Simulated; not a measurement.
What LDA and CCSD(T) cost for C5H15NbO5

C5H15NbO5 (SMILES C[O][Nb]([O]C)([O]C)([O]C)[O]C) has 26 atoms, and is taken here as neutral and with spin multiplicity 1. A run at the CCSD(T)/def2-TZVPP level (576 basis functions) took 88 s, on one NVIDIA H100 GPU and 11 threads of an AMD EPYC 7R13 (Zen 3). Every run below took under five minutes.

Neighbour distances: Nb–O 1.88 to 1.93 Å, C–O 1.38 to 1.39 Å, C–H 1.09 to 1.10 Å. Single points, computed with an electronic-structure code. Settings: core potential. Each run used one NVIDIA H100 GPU and 11 threads of an AMD EPYC 7R13 (Zen 3).

Method      Basis                        Energy (hartree)  Correlation energy (hartree)  HOMO–LUMO gap (eV)  Dipole (D)  Wall time  Notes
LDA         def2-TZVPP (576 functions)   −628.44820        –                             4.39                –           3.4 s
revPBE-D4   def2-TZVPP (576 functions)   −633.02475        –                             4.43                –           2.9 s
B97M-V      def2-TZVPP (576 functions)   −633.00563        –                             4.96                –           3.8 s
r²SCAN-D4   def2-TZVPP (576 functions)   −632.84166        –                             4.84                2.60        3.2 s      also forces
HSE06-D4    def2-TZVPP (576 functions)   −632.41889        –                             5.94                –           4.1 s
PBE0-D4     def2-TZVPP (576 functions)   −632.45000        –                             6.72                –           2.5 s
r²SCANh-D4  def2-TZVPP (576 functions)   −632.78345        –                             5.71                –           6.0 s
B2PLYP      def2-TZVPP (576 functions)   −632.58664        –                             –                   –           3.7 s      10 frozen orbitals
MP2         def2-QZVPP (1101 functions)  −631.93810        −2.74233                      –                   –           6.5 s      10 frozen orbitals
RPA@PBE     def2-TZVPP (576 functions)   −632.97987        −3.98906                      –                   –           4.7 s      10 frozen orbitals
CCSD(T)     def2-TZVPP (576 functions)   −631.86130        −2.69774                      –                   –           88 s       10 frozen orbitals

No ratio to LDA/def2-TZVPP is drawn for the higher levels, because of different settings or a GPU on a shared host.

The CCSD(T)/def2-TZVPP run was launched with:
    dft run in.yaml --threads 11 --pin off --events-out ev --progress --plain --max-ram 174080MiB --backend cuda --devices 0, --max-vram 75GiB

Times are wall-clock times, each measured once on a host shared with other jobs, which makes it rough. The program was a development build of December 2026, and later builds may differ in speed. Unless noted, its times include a search for a lower state from other starts. Results belong to these settings; their convergence is not shown here.
